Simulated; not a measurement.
Timings for ZrAg4: PBE, RPA@PBE and more

ZrAg4 has 5 atoms, and is taken here with a charge of +1 and with spin multiplicity 2. A run at the RPA@PBE/def2-TZVP level (200 basis functions) finished in 21 s, on 4 threads of an Arm Neoverse V1, building on an earlier run. Every run below took under five minutes.

Neighbour distances: Ag–Ag 2.78 to 2.79 Å, Zr–Ag 2.73 to 2.78 Å. Single points, computed with an electronic-structure code. Settings: unrestricted; no search from other starts. Each one ran with 4 threads of an Arm Neoverse V1.

Method     Basis                      Energy (hartree)  Correlation energy (hartree)  Wall time  Notes
PBE-D4     def2-TZVP (200 functions)  −634.91538        –                             10 s       core potential; started from an earlier run; also forces
revPBE-D4  def2-TZVP (200 functions)  −635.12689        –                             9.5 s      core potential; started from an earlier run
r²SCAN-D4  def2-TZVP (200 functions)  −635.05245        –                             24 s       core potential; started from an earlier run
HF         STO-3G (135 functions)     −24089.57166      –                             2.7 min
HSE06-D4   def2-TZVP (200 functions)  −634.78443        –                             17 s       core potential; started from an earlier run
LC-ωPBE    def2-TZVP (200 functions)  −634.85612        –                             35 s       core potential; started from an earlier run
PBE0-D4    def2-TZVP (200 functions)  −634.78785        –                             24 s       core potential; started from an earlier run
MP2        def2-TZVP (200 functions)  −632.96867        −2.19891                      19 s       no frozen orbitals; core potential; started from an earlier run
RPA@PBE    def2-TZVP (200 functions)  −633.59490        −2.97421                      21 s       no frozen orbitals; core potential; started from an earlier run

No ratio to PBE-D4/def2-TZVP is drawn for the higher levels, since the runs differ in settings. ⟨S²⟩ of the unrestricted determinant reaches 4.27, against 0.75 for a pure spin state.

The RPA@PBE/def2-TZVP run was launched with:
    dft run in.yaml --threads 4 --pin off --events-out ev --progress --plain --max-ram 4787MiB

Each time is the wall time of a single run on a shared host, where other jobs can slow it. The times of the program are those of a development build of December 2026. The results hold for the settings shown, and need not be converged.
